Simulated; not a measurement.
# What LDA and B3LYP cost for GaH3Cl2

GaH3Cl2 has 6 atoms, and is taken here as neutral and with spin multiplicity 1. A geometry optimisation at the B3LYP/def2-SVP level (83 basis functions) needed 59 s, on 2 threads of an Arm Neoverse V1.

Neighbour distances at the start: Ga–Cl 2.17 Å, Ga–H 1.56 to 1.57 Å, Cl–H 1.34 Å. No bond of normal length joins GaH2Cl and HCl, which come within 1.86 Å. Geometry optimisation, computed with an electronic-structure code. Settings: def2-SVP (83 functions). B3LYP took 59 s on 2 threads of an Arm Neoverse V1. Result: energy −2846.64871 hartree, dipole 1.32 D.

Neighbour distances at the start: Ga–Cl 2.13 Å, Ga–H 1.56 to 1.57 Å, Cl–H 1.35 Å. No bond of normal length joins GaH2Cl and HCl, which come within 1.86 Å. Geometry optimisation, computed with an electronic-structure code. Settings: def2-SVP (83 functions). LDA took 53 s on 1 thread of an Arm Neoverse V1. Result: energy −2840.52949 hartree, dipole 0.49 D.

The B3LYP run was launched with `dft run input.yaml --threads 2 --pin off --max-ram 3072MiB --backend cpu --events-out ev --progress --plain --runs-dir out`.

Times are wall-clock times, each measured once on a host shared with other jobs, which makes it rough. The times of the program are those of a development build of December 2026. Unless noted, its times include a search for a lower state from other starts. The results hold for the settings shown, and need not be converged.
